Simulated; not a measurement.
# Timings for HfH4Se2O2: r²SCAN and PBE0

HfH4Se2O2 has 9 atoms, and is taken here as neutral and with spin multiplicity 3, which need not be its ground state. A run at the PBE0/def2-SVPD level (195 basis functions) finished in 61 s, on 2 threads of an Arm Neoverse V1.

Neighbour distances: Hf–Se 2.59 Å, Hf–O 1.90 to 1.91 Å, Se–H 1.47 Å, O–H 0.96 Å. Single point, computed with an electronic-structure code. Settings: def2-SVPD (195 functions); unrestricted; core potential. PBE0 took 61 s on 2 threads of an Arm Neoverse V1. Result: energy −5002.62914 hartree.

Another geometry was used too. Neighbour distances: Hf–Se 2.88 Å, Hf–O 1.85 Å, Se–H 1.44 Å, O–H 0.96 Å. Single point, run with an electronic-structure code. Settings: def2-SVP (144 functions); unrestricted; no search from other starts; core potential. r²SCAN-D4 took 12 s on 2 threads of an Arm Neoverse V1. Result: energy −5003.28122 hartree.

The PBE0/def2-SVPD run was launched with `dft run input.yaml --threads 2 --pin off --max-ram 6090MiB --events-out events.jsonl --progress --plain --runs-dir runs`.

Each time is the wall time of a single run on a shared host, where other jobs can slow it. The program was a development build of December 2026, and later builds may differ in speed. Unless noted, its times include a search for a lower state from other starts. Results belong to these settings; their convergence is not shown here.
